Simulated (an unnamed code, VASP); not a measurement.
# RhAsF6 at 2 levels of theory: results, times and hardware

The system is a crystal of composition RhAsF6. A relaxation of cell and atoms at the r²SCAN+rVV10 level (8 atoms, 6×6×6 k mesh) took 52 s in the unnamed code, on 4 threads of an AMD EPYC (Zen 3).

Starting cell: 8 atoms, space group Fm-3m, edges of 5.628 Å, angles of 60°, 15.76 Å³ per atom. Relaxation of cell and atoms, run with the unnamed code. Further output: fields on a grid. Settings: plane waves to 500 eV with PAW; a 6×6×6 k mesh; no spin polarisation. r²SCAN+rVV10 took 52 s on 4 threads of an AMD EPYC (Zen 3). Result: relaxed volume 15.75 Å³/atom, gap 1.70 eV.

The cell is the same as at the start above. Single point with forces and stress, computed with VASP 6.6.1. Settings: plane waves to 600 eV with PAW (As, F, Rh_pv); a 6×6×6 k mesh; no spin polarisation. PBEsol result: gap 1.01 eV, pressure −0.2 GPa, largest force 0.011 eV/Å.

The r²SCAN+rVV10 run was launched with `dft run input.yaml --threads 4 --pin off --max-ram 4608MiB --backend cpu --events-out ev --progress --plain --runs-dir out`.

Each time is the wall time of a single run on a host shared with other jobs, which makes it rough. The times of the unnamed code are those of a development build of December 2026. Gaps are read on the k mesh, which can miss the band edges. The results hold for the settings shown, and need not be converged.
